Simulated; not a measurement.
# What PBEsol and r²SCAN cost for SnF2

The system is a crystal of composition SnF2. A relaxation of cell and atoms at the r²SCAN+rVV10 level (6 atoms, 8×8×8 k mesh) finished in 2.3 min, on 2 threads of an Intel Xeon at 2.7 GHz.

Starting cell: 6 atoms, space group I4_1/amd, edges of 7.020 Å, angles of 142.1°, 142.1° and 54.8°, 21.65 Å³ per atom. Relaxation of cell and atoms, run with an electronic-structure code. Further output: fields on a grid. Settings: plane waves to 500 eV with PAW; an 8×8×8 k mesh; no spin polarisation. r²SCAN+rVV10 took 2.3 min on 2 threads of an Intel Xeon at 2.7 GHz. Result: relaxed volume 21.59 Å³/atom, gap 3.04 eV.

Starting cell: 6 atoms, space group P1, edges of 7.173, 7.111 and 7.037 Å, angles of 142.8°, 142.3° and 53.7°, 22.04 Å³ per atom. Relaxation of cell and atoms, run with an electronic-structure code. Settings: plane waves to 420 eV with PAW; a 6×6×6 k mesh; no spin polarisation. PBEsol took 15 min on 2 threads of an Intel Xeon at 2.7 GHz. Result: relaxed volume 17.77 Å³/atom, gap 3.72 eV.

The r²SCAN+rVV10 run was launched with `dft run input.yaml --threads 2 --pin off --max-ram 2211MiB --backend cpu --events-out ev --progress --plain --runs-dir out`.

Each time is the wall time of a single run on a host shared with other jobs, which makes it rough. The times of the program are those of a development build of December 2026. Gaps are read on the k mesh, which can miss the band edges. The results hold for the settings shown, and need not be converged.
